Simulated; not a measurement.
Timings for C2H5AlFGa: HF and r²SCAN

C2H5AlFGa has 10 atoms, and is taken here as neutral and with spin multiplicity 1. A run at the r²SCAN-D4/def2-SVP level (117 basis functions) needed 2.0 s, on 2 threads of an Arm Neoverse V2. Every run below took under ten seconds.

Neighbour distances include: Ga–Al 2.66 Å, Ga–F 2.23 Å, Al–F 1.89 Å, Al–C 2.03 Å. Single points, run with an electronic-structure code. Each run used 2 threads of an Arm Neoverse V2.

Method     Basis                     Energy (hartree)  Wall time  Notes
r²SCAN-D4  def2-SVP (117 functions)  −2345.80414       2.0 s      no search from other starts
HF         STO-3G (47 functions)     −2315.59550       1.5 s

No ratio is drawn from the two times, since the runs differ in settings.

The r²SCAN-D4/def2-SVP run was launched with:
    dft run input.yaml --threads 2 --pin off --max-ram 4350MiB --events-out events.jsonl --progress --plain --runs-dir runs

Each time is the wall time of a single run on a shared host, where other jobs can slow it. The program was a development build of December 2026, and later builds may differ in speed. Unless noted, its times include a search for a lower state from other starts. Results belong to these settings; their convergence is not shown here.
